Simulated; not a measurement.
# What PBE and HSE06 cost for AlSi30

The system is a supercell of composition AlSi30 with a charge of +2 per cell. A run at the HSE06 level (31 atoms, 1×1×1 shifted k mesh) needed 60 s, on one NVIDIA H100 GPU and 2 threads of an AMD EPYC 7R13 (Zen 3), building on an earlier run. Every run below took under five minutes.

Cell: 31 atoms, edges of 9.474 Å, angles of 109.5°, 21.12 Å³ per atom. Single points with forces, run with an electronic-structure code. Settings: a 1×1×1 shifted k mesh; spin-polarised; total moment held. Hardware for each run: one NVIDIA H100 GPU and 2 threads of an AMD EPYC 7R13 (Zen 3).

| Method | Basis | Gap (eV) | Largest force (eV/Å) | Net moment (μB) | Wall time | Notes |
| --- | --- | --- | --- | --- | --- | --- |
| PBE | PAW (an earlier set), 550 eV | 0.13 | 0.007 | 1.00 | 19 s |  |
| r²SCAN | PAW (an earlier set), 500 eV | 0.19 | 0.126 | 1.00 | 20 s |  |
| HSE06 | PAW (an earlier set), 420 eV | – | 0.149 | – | 60 s | started from an earlier run; also populations, field gradients and analysis of states |

No ratio to PBE is drawn for r²SCAN or HSE06, since the runs differ in settings. At one k point in this cell, the results of HSE06 may be off.

Each time is the wall time of a single run on a shared host, where other jobs can slow it. Other jobs may have used the GPU too. The program was a development build of December 2026, and later builds may differ in speed. With spin, its times can include a search for a lower state. Gaps lie between the cell's highest filled and lowest empty level on the k mesh. The 1×1×1 mesh is coarse, and a denser one would cost more. The results hold for the settings shown, and need not be converged.
